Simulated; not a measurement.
# KSnAs: results and run times by method

The system is a crystal of composition KSnAs. A relaxation of cell and atoms at the r²SCAN level (6 atoms, 12×12×4 k mesh) took 6.9 min, on 1 thread of an Arm Neoverse V2. Every run below took under ten minutes.

Starting cell: 6 atoms, space group P6_3mc, edges of 4.146, 4.146 and 12.804 Å, angles of 90°, 90° and 120°, 31.77 Å³ per atom. Relaxations of cell and atoms, computed with an electronic-structure code. Settings: a 12×12×4 k mesh; no spin polarisation.
- PBE (plane waves to 420 eV with PAW): 87 s on 1 thread of an Intel Xeon 6975P-C (Granite Rapids); relaxed volume 32.68 Å³/atom, gap 0.33 eV
- r²SCAN (plane waves to 500 eV with PAW): 6.9 min on 1 thread of an Arm Neoverse V2; relaxed volume 31.64 Å³/atom, gap 0.71 eV

No ratio is drawn from the two times, since the runs differ in hardware and settings.

The r²SCAN run was launched with `dft run input.yaml --threads 1 --pin off --max-ram 2560MiB --backend cpu --events-out ev --progress --plain --runs-dir out`.

Each time is the wall time of a single run on a host shared with other jobs, which makes it rough. The times of the program are those of a development build of December 2026. Gaps are read on the k mesh, which can miss the band edges. The results hold for the settings shown, and need not be converged.
